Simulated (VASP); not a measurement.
# What PBE and r²SCAN cost for CmPd

The system is a periodic cell of composition CmPd. A run at the r²SCAN level (2 atoms, 10×10×10 k mesh) finished in 12 min in VASP, with 1 MPI rank on an Intel Xeon.

Cell: 4 atoms, edges of 3.558, 5.050 and 7.141 Å, angles of 45°, 90° and 90°, 22.68 Å³ per atom. Single points with forces, stress and populations, computed with VASP 6.6.1. Settings: plane waves to 500 eV with PAW (Cm, Pd); a 10×10×5 k mesh; spin-polarised. Each one ran with 1 MPI rank on an Intel Xeon.

| Method | Gap (eV) | Pressure (GPa) | Wall time | Notes |
| --- | --- | --- | --- | --- |
| PBE | none | −0.3 | 21 min |  |
| PBEsol | none | −5.5 | 26 min | also fields on a grid |

No ratio is drawn from the two times, since the runs differ in settings.

Another cell: 2 atoms, space group Pm-3m, edges of 3.558 Å, angles of 90°, 22.53 Å³ per atom. Single point with populations and fields on a grid, run with VASP 6.6.1. Settings: plane waves to 800 eV with PAW (Cm, Pd); a 10×10×10 k mesh; spin-polarised. r²SCAN took 12 min with 1 MPI rank on an Intel Xeon. Result: no gap, pressure −0.6 GPa, net moment 7.33 μB.

The time of r²SCAN includes a first step with PBE, which took 6.4 min.

Each step of the r²SCAN run was launched with `mpirun -np 1 vasp_std > vasp.out`.

Times are wall-clock times, each measured once on a shared host, where other jobs can slow it. Some runs may not have reached the lowest state. The results hold for the settings shown, and need not be converged.
